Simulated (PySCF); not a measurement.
What CAM-B3LYP and PBE0 cost for C12H20SSi

C12H20SSi (SMILES CCCCS[Si](C)(C)c1ccccc1) has 34 atoms, and is taken here as neutral and with spin multiplicity 1. An NMR calculation at the PBE0/pcSseg-1 level (352 basis functions) needed 77 s in PySCF, on 2 threads of an AMD EPYC 7R13 (Zen 3).

Neighbour distances include: Si–S 2.16 Å, C–S 1.83 Å, Si–C 1.88 Å, C–C 1.39 to 1.53 Å. NMR calculations, run with PySCF 2.14.0 (with in-house routines). Settings: pcSseg-1 (352 functions); density fitting. Hardware for each run: 2 threads of an AMD EPYC 7R13 (Zen 3).

Method     Mean C shielding (ppm)  Mean H shielding (ppm)  HOMO–LUMO gap (eV)  Wall time
CAM-B3LYP  102.4                   28.64                   8.37                1.7 min
PBE0       106.2                   28.55                   5.97                77 s

No ratio is drawn from the two times, since the runs differ in settings.

Times are wall-clock times, each measured once on a host shared with other jobs, which makes it rough. Results belong to these settings; their convergence is not shown here.
